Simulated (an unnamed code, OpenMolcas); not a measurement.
# The cost of calculations on CH5FOSi

CH5FOSi (SMILES C[SiH](O)F) has 9 atoms, and is taken here as neutral and with spin multiplicity 3, which need not be its ground state. A run at the CCSD(T)/def2-SVP level (85 basis functions) finished in 1.9 min in the unnamed code, on 1 thread of an Arm Neoverse V1.

Neighbour distances include: Si–F 1.60 Å, Si–O 1.63 Å, Si–C 1.85 Å, Si–H 1.48 Å. Single points, run with the unnamed code. Settings: def2-SVP (85 functions); unrestricted. Each run used 1 thread of an Arm Neoverse V1.

| Method | Energy (hartree) | Correlation energy (hartree) | Wall time | Notes |
| --- | --- | --- | --- | --- |
| BLYP | −505.18686 | – | 17 s |  |
| PBE | −504.85766 | – | 19 s |  |
| r²SCAN | −505.10375 | – | 38 s |  |
| HF | −503.58640 | – | 14 s |  |
| B3LYP | −505.25253 | – | 26 s |  |
| HSE06 | −504.86531 | – | 32 s |  |
| ωB97M-V | −505.11767 | – | 4.3 min |  |
| PBE-QIDH | −504.69428 | – | 21 s | 8 frozen orbitals |
| MP2 | −504.15939 | −0.57299 | 12 s | 8 frozen orbitals |
| RPA@PBE | −504.50235 | −1.02295 | 36 s | 8 frozen orbitals |
| CCSD(T) | −504.21802 | −0.63163 | 1.9 min | 8 frozen orbitals |

No ratio to PBE is drawn for the higher levels, because of different settings or searches for a lower state. MP2 gives 91 % of the correlation energy of CCSD(T).

The geometry is the same as above. Single points, computed with OpenMolcas 26.06. Settings: def2-SVP (85 functions). Each run used 1 thread of an AMD EPYC 7R43 (Zen 3).

| Method | Energy (hartree) | Dipole (D) | Notes |
| --- | --- | --- | --- |
| PBE | −504.85766 | 2.89 | unrestricted |
| r²SCAN | −505.10376 | 3.42 | unrestricted |
| HF | −503.58640 | 3.60 | unrestricted |
| PBE0 | −504.88105 | 3.20 | unrestricted |
| CCSD(T) | −504.21800 | – | 8 frozen orbitals; restricted open-shell |

The CCSD(T) (unnamed code) run was launched with `dft run job.yaml --threads 1 --pin off --max-ram 3480MiB --events-out events.jsonl --progress --plain --runs-dir runs`.

Times are wall-clock times, each measured once on a shared host, where other jobs can slow it. The unnamed code was a development build of December 2026, and later builds may differ in speed. Unless noted, its times include a search for a lower state from other starts. The results hold for the settings shown, and need not be converged.
